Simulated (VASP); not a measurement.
# Timings for TaMnN: PBE and r²SCAN

The system is a crystal of composition TaMnN. A run at the r²SCAN level (6 atoms, 11×11×5 k mesh) finished in 9.3 min in VASP, with 1 MPI rank on an Intel Xeon.

Cell: 6 atoms, space group P4/nmm, edges of 2.981, 2.981 and 7.547 Å, angles of 90°, 11.18 Å³ per atom. Single point with forces and stress, run with VASP 6.6.1. Settings: plane waves to 660 eV with PAW (Mn_pv, N, Ta_pv); an 11×11×5 k mesh; no spin polarisation. r²SCAN took 9.3 min with 1 MPI rank on an Intel Xeon. Result: no gap, pressure −3.0 GPa, largest force 2.602 eV/Å.

The forces show that the atoms are well away from equilibrium. The time of r²SCAN includes a first step with PBE, which took 2.6 min.

Another cell: 6 atoms, space group P4/nmm, edges of 3.120, 3.120 and 7.592 Å, angles of 90°, 12.31 Å³ per atom. Single point with forces, stress and fields on a grid, run with VASP 6.6.1. Settings: plane waves to 600 eV with PAW (Mn_pv, N, Ta_pv); an 11×11×5 k mesh; no spin polarisation. PBE took 3.0 min with 1 MPI rank on an Intel Xeon. Result: no gap, pressure −24.8 GPa, largest force 0.963 eV/Å.

The forces show that the atoms are well away from equilibrium.

Each step of the r²SCAN run was launched with `mpirun -np 1 vasp_std > vasp.out`.

Each time is the wall time of a single run on a host shared with other jobs, which makes it rough. The results hold for the settings shown, and need not be converged.
